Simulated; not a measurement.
# The cost of calculations on Zr31O65

The system is a supercell of composition Zr31O65 with a charge of −2 per cell. A run at the HSE06 level (96 atoms, 1×1×1 shifted k mesh) took 50 s, on one NVIDIA GB300 GPU and 8 threads of an Arm Neoverse V2. Every run below took under a minute.

Cell: 96 atoms, edges of 10.256, 10.423 and 10.590 Å, angles of 90°, 99.6° and 90°, 11.63 Å³ per atom. Single point with forces, populations and analysis of states, computed with an electronic-structure code. Settings: plane waves to 420 eV with PAW; a 1×1×1 shifted k mesh; no spin polarisation; symmetry off. HSE06 took 50 s on one NVIDIA GB300 GPU and 8 threads of an Arm Neoverse V2. Result: gap 4.68 eV, largest force 0.783 eV/Å.

The forces show that the atoms are well away from equilibrium.

Starting cell: 96 atoms, edges of 10.256, 10.423 and 10.590 Å, angles of 90°, 99.6° and 90°, 11.63 Å³ per atom. Its atoms' positions may differ from those above. Relaxation of the atoms, run with an electronic-structure code. Further output: populations. Settings: plane waves to 420 eV with PAW; a 1×1×1 shifted k mesh; no spin polarisation; symmetry off. PBEsol took 22 s on one NVIDIA GB300 GPU and 8 threads of an Arm Neoverse V2. Result: gap 2.73 eV.

The HSE06 run was launched with `dft run in.yaml --threads 8 --pin off --max-ram 118750MiB --runs-dir r --events-out ev --progress --plain --backend cuda --devices 0,`.

Times are wall-clock times, each measured once on a host shared with other jobs, which makes it rough. Other jobs may have used the GPU too. The times of the program are those of a development build of December 2026. Gaps lie between the cell's highest filled and lowest empty level on the k mesh. The results hold for the settings shown, and need not be converged.
